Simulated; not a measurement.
# How long does PBE0 take for C3H9NOSi?

C3H9NOSi (SMILES C[SiH](N)CC=O) has 15 atoms, and is taken here as neutral and with spin multiplicity 3, which need not be its ground state. A run at the PBE0/def2-SVPD level (199 basis functions) took 28 s, on 2 threads of an AMD EPYC (Zen 3). Every run below took under a minute.

Neighbour distances include: Si–N 1.73 Å, Si–C 1.88 to 1.91 Å, C–O 1.21 Å, C–C 1.49 Å. Single point, run with an electronic-structure code. Settings: def2-SVPD (199 functions); unrestricted. PBE0 took 28 s on 2 threads of an AMD EPYC (Zen 3). Result: energy −538.44168 hartree.

Another geometry was used too. Neighbour distances include: Si–N 1.71 Å, Si–C 1.89 to 1.93 Å, C–O 1.21 Å, C–C 1.46 Å. Single point, run with an electronic-structure code. Settings: def2-SVP (133 functions); unrestricted; no search from other starts. r²SCAN-D4 took 11 s on 2 threads of an AMD EPYC (Zen 3). Result: energy −538.65910 hartree.

The PBE0/def2-SVPD run was launched with `dft run input.yaml --threads 2 --pin off --max-ram 5220MiB --events-out events.jsonl --progress --plain --runs-dir runs`.

Each time is the wall time of a single run on a shared host, where other jobs can slow it. The times of the program are those of a development build of December 2026. Unless noted, its times include a search for a lower state from other starts. Results belong to these settings; their convergence is not shown here.
